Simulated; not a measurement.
# C2H5Li: results and run times by method

C2H5Li has 8 atoms, and is taken here as neutral and with spin multiplicity 1. A run at the r²SCAN-D4/def2-SVP level (62 basis functions) needed 3.3 s, on 2 threads of an AMD EPYC (Zen 3). Every run below took under ten seconds.

Neighbour distances: C–C 1.32 Å, Li–C 2.25 Å, C–H 1.08 Å, Li–H 1.39 Å. Single points, run with an electronic-structure code. Each one ran with 2 threads of an AMD EPYC (Zen 3).

| Method | Basis | Energy (hartree) | Wall time | Notes |
| --- | --- | --- | --- | --- |
| r²SCAN-D4 | def2-SVP (62 functions) | −86.53324 | 3.3 s | no search from other starts |
| HF | STO-3G (20 functions) | −84.97457 | 0.41 s |  |

No ratio is drawn from the two times, since the runs differ in settings.

The r²SCAN-D4/def2-SVP run was launched with `dft run input.yaml --threads 2 --pin off --max-ram 4350MiB --events-out events.jsonl --progress --plain --runs-dir runs`.

Times are wall-clock times, each measured once on a shared host, where other jobs can slow it. The times of the program are those of a development build of December 2026. Unless noted, its times include a search for a lower state from other starts. The results hold for the settings shown, and need not be converged.
